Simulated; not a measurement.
HfBr2Cl2: results and run times by method

The system is a crystal of composition HfBr2Cl2. A run at the r²SCAN level (10 atoms, 4×4×4 k mesh) finished in 2.5 min, on 1 thread of an Arm Neoverse V2.

Starting cell: 10 atoms, space group Pc, edges of 6.370, 7.410 and 6.250 Å, angles of 90°, 109.2° and 90°, 27.86 Å³ per atom. Relaxation of cell and atoms, computed with an electronic-structure code. Settings: plane waves to 420 eV with PAW; a 2×2×2 k mesh; no spin polarisation. PBE took 64 s on 1 thread of an Arm Neoverse V2. Result: relaxed volume 35.83 Å³/atom, gap 3.62 eV.

Another cell: 10 atoms, space group Pc, edges of 7.336, 8.553 and 6.485 Å, angles of 90°, 106.8° and 90°, 38.94 Å³ per atom. Single point with forces and stress, computed with an electronic-structure code. Settings: plane waves to 500 eV with PAW; a 4×4×4 k mesh; no spin polarisation. r²SCAN took 2.5 min on 1 thread of an Arm Neoverse V2. Result: gap 4.06 eV, pressure −0.8 GPa, largest force 0.204 eV/Å.

The r²SCAN run was launched with:
    dft run input.yaml --threads 1 --pin off --max-ram 2560MiB --backend cpu --events-out ev --progress --plain --runs-dir out

Times are wall-clock times, each measured once on a host shared with other jobs, which makes it rough. The times of the program are those of a development build of December 2026. Gaps are read on the k mesh, which can miss the band edges. The results hold for the settings shown, and need not be converged.
